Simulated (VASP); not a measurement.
# Timings for K2CdSe2O6: PBE, r²SCAN and more

The system is a crystal of composition K2CdSe2O6. A run at the r²SCAN level (11 atoms, 2×2×2 k mesh) finished in 73 s in VASP, on one NVIDIA H100 GPU and 1 MPI rank on an Intel Xeon Platinum 8481C (Sapphire Rapids). Every run below took under five minutes.

Cell: 11 atoms, space group R-3m, edges of 7.121 Å, angles of 47.2°, 16.14 Å³ per atom. Single points with forces and stress, computed with VASP 6.6.1. Settings: plane waves to 520 eV with PAW (Cd, K_sv, O, Se); a 2×2×2 k mesh; no spin polarisation. Each run used one NVIDIA H100 GPU and 1 MPI rank on an Intel Xeon Platinum 8481C (Sapphire Rapids).
- LDA (also fields on a grid): 30 s; gap 3.65 eV, pressure −3.6 GPa, largest force 0.277 eV/Å
- PBE: 36 s; gap 3.84 eV, pressure 3.4 GPa, largest force 0.262 eV/Å
- r²SCAN (also fields on a grid): 73 s; gap 4.44 eV, pressure −0.9 GPa, largest force 0.506 eV/Å

No ratio to PBE is drawn for r²SCAN, since the runs differ in settings. The gap is 0.60 eV wider with r²SCAN than with PBE. The time of r²SCAN includes a first step with PBE, which took 31 s.

Each step of the r²SCAN run was launched with `mpirun -np 1 vasp_std > vasp.out`.

Times are wall-clock times, each measured once on a shared host, where other jobs can slow it. Other jobs may have used the GPU too. Gaps are read on the k mesh, which can miss the band edges. The results hold for the settings shown, and need not be converged.
